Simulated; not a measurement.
The cost of calculations on BSiHClF

BSiHClF has 5 atoms, and is taken here as neutral and with spin multiplicity 1. A run at the CCSD(T)/def2-TZVPP level (160 basis functions) took 49 s, on 2 threads of an Arm Neoverse N1. Every run below took under a minute.

Neighbour distances: B–Cl 1.69 Å, B–Si 1.90 Å, F–H 0.95 Å. No bond of normal length joins HF and BSiCl, which come within 2.28 Å. Single points, run with an electronic-structure code. Settings: def2-TZVPP (160 functions). Each run used 2 threads of an Arm Neoverse N1.

Method     Energy (hartree)  Correlation energy (hartree)  HOMO–LUMO gap (eV)  Wall time  Notes
PBE-D4     −874.50549        –                             –                   3.0 s
r²SCAN-D4  −874.84653        –                             –                   6.0 s
B3LYP-D4   −875.01101        –                             –                   4.7 s
PBE0-D4    −874.56290        –                             2.11                5.0 s
ωB97M-V    −874.89012        –                             –                   19 s
CCSD(T)    −873.81272        −0.71027                      –                   49 s       12 frozen orbitals

On like hardware and at like settings, r²SCAN-D4 took about 2.0 times as long as PBE-D4, ωB97M-V about 6.1 times and CCSD(T) about 16 times.

The CCSD(T) run was launched with:
    dft run in.yaml --threads 2 --pin off --events-out ev --progress --plain --max-ram 4352MiB

Times are wall-clock times, each measured once on a shared host, where other jobs can slow it. The times of the program are those of a development build of December 2026. Unless noted, its times include a search for a lower state from other starts. Results belong to these settings; their convergence is not shown here.
